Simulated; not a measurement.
CH7OSSi: results and run times by method

CH7OSSi (SMILES C[OH+][SiH2]S) has 11 atoms, and is taken here with a charge of +1 and with spin multiplicity 1. A run at the r²SCAN-D4/def2-SVP level (99 basis functions) needed 1.8 s, on 2 threads of an Arm Neoverse V1. Every run below took under ten seconds.

Neighbour distances include: Si–S 2.12 Å, Si–O 1.80 Å, C–O 1.44 Å, S–H 1.32 Å. Single points, computed with an electronic-structure code. Each run used 2 threads of an Arm Neoverse V1.

Method     Basis                    Energy (hartree)  Wall time  Notes
r²SCAN-D4  def2-SVP (99 functions)  −804.55687        1.8 s      no search from other starts
HF         STO-3G (35 functions)    −793.97749        0.14 s

No cost ratio is given, since the runs differ in settings.

The r²SCAN-D4/def2-SVP run was launched with:
    dft run input.yaml --threads 2 --pin off --max-ram 4350MiB --events-out events.jsonl --progress --plain --runs-dir runs

Times are wall-clock times, each measured once on a host shared with other jobs, which makes it rough. The times of the program are those of a development build of December 2026. Unless noted, its times include a search for a lower state from other starts. Results belong to these settings; their convergence is not shown here.
